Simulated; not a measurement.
# What PBE and RPA@PBE cost for Si20H27

Si20H27 has 47 atoms, and is taken here with a charge of +1 and with spin multiplicity 1. A run at the RPA@PBE/def2-SVP level (495 basis functions) finished in 10 s, on one NVIDIA H100 GPU and 2 threads of an AMD EPYC 7R13 (Zen 3), building on an earlier run. Every run below took under a minute.

Neighbour distances: Si–Si 2.28 to 2.44 Å, Si–H 1.50 to 1.51 Å. Single points, run with an electronic-structure code. Settings: def2-SVP (495 functions); no search from other starts; started from an earlier run. Each one ran with one NVIDIA H100 GPU and 2 threads of an AMD EPYC 7R13 (Zen 3).

| Method | Energy (hartree) | Correlation energy (hartree) | HOMO–LUMO gap (eV) | Wall time | Notes |
| --- | --- | --- | --- | --- | --- |
| PBE-D4 | −5801.35467 | – | 1.81 | 7.0 s | density fitting; also forces |
| B97M-V | −5802.80555 | – | 2.05 | 12 s | density fitting |
| r²SCAN-D4 | −5803.78785 | – | 2.00 | 9.5 s | density fitting; also forces |
| PBE0-D4 | −5801.94026 | – | 3.19 | 7.0 s | density fitting |
| r²SCANh-D4 | −5803.75935 | – | 2.51 | 8.5 s | density fitting |
| PBE-QIDH | −5799.92848 | – | – | 11 s | 100 frozen orbitals; density fitting |
| MP2 | −5794.36973 | −1.94402 | – | 8.0 s | 100 frozen orbitals |
| RPA@PBE | −5795.85338 | −3.66848 | – | 10 s | 100 frozen orbitals |

No ratio to PBE-D4 is drawn for the higher levels, because of different settings or a start from an earlier run.

The RPA@PBE run was launched with `dft run in.yaml --threads 2 --pin off --events-out ev --progress --plain --max-ram 32768MiB --backend cuda --devices 0, --max-vram 18GiB`.

Each time is the wall time of a single run on a shared host, where other jobs can slow it. Other jobs may have used the GPU too. The program was a development build of December 2026, and later builds may differ in speed. Results belong to these settings; their convergence is not shown here.
